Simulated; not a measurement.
# What r²SCAN and CCSD(T) cost for Al2NH2SF

Al2NH2SF has 7 atoms, and is taken here as neutral and with spin multiplicity 1. A run at the CCSD(T)/def2-SVP level (92 basis functions) took 7.2 s, on 1 thread of an Arm Neoverse V2.

Neighbour distances include: Al–S 2.19 to 2.22 Å, Al–Al 2.59 Å, Al–F 1.66 Å, Al–N 1.79 to 1.80 Å. Single points, run with an electronic-structure code. Hardware for each run: 1 thread of an Arm Neoverse V2.

| Method | Basis | Energy (hartree) | Correlation energy (hartree) | HOMO–LUMO gap (eV) | Dipole (D) | Wall time | Notes |
| --- | --- | --- | --- | --- | --- | --- | --- |
| PBE0 | def2-TZVPD (227 functions) | −1038.65263 | – | 6.14 | 2.69 | 20 s | also forces |
| MP2 | def2-TZVPP (216 functions) | −1037.52523 | −0.77111 | – | – | 8.7 s | 17 frozen orbitals |
| CCSD(T) | def2-SVP (92 functions) | −1036.88302 | −0.63683 | – | – | 7.2 s | 17 frozen orbitals |

No ratio to PBE0/def2-TZVPD is drawn for MP2/def2-TZVPP or CCSD(T)/def2-SVP, since the runs differ in settings.

Another geometry was used too. Neighbour distances include: Al–S 2.22 to 2.23 Å, Al–Al 2.64 Å, Al–F 1.64 Å, Al–N 1.82 to 1.83 Å. Single point, run with an electronic-structure code. Settings: def2-SVP (92 functions); no search from other starts. r²SCAN-D4 took 3.3 s on 1 thread of an Arm Neoverse V2. Result: energy −1038.52644 hartree.

The CCSD(T)/def2-SVP run was launched with `dft run input.yaml --threads 1 --pin off --max-ram 2610MiB --events-out events.jsonl --progress --plain --runs-dir runs`.

Times are wall-clock times, each measured once on a host shared with other jobs, which makes it rough. The program was a development build of December 2026, and later builds may differ in speed. Unless noted, its times include a search for a lower state from other starts. The results hold for the settings shown, and need not be converged.
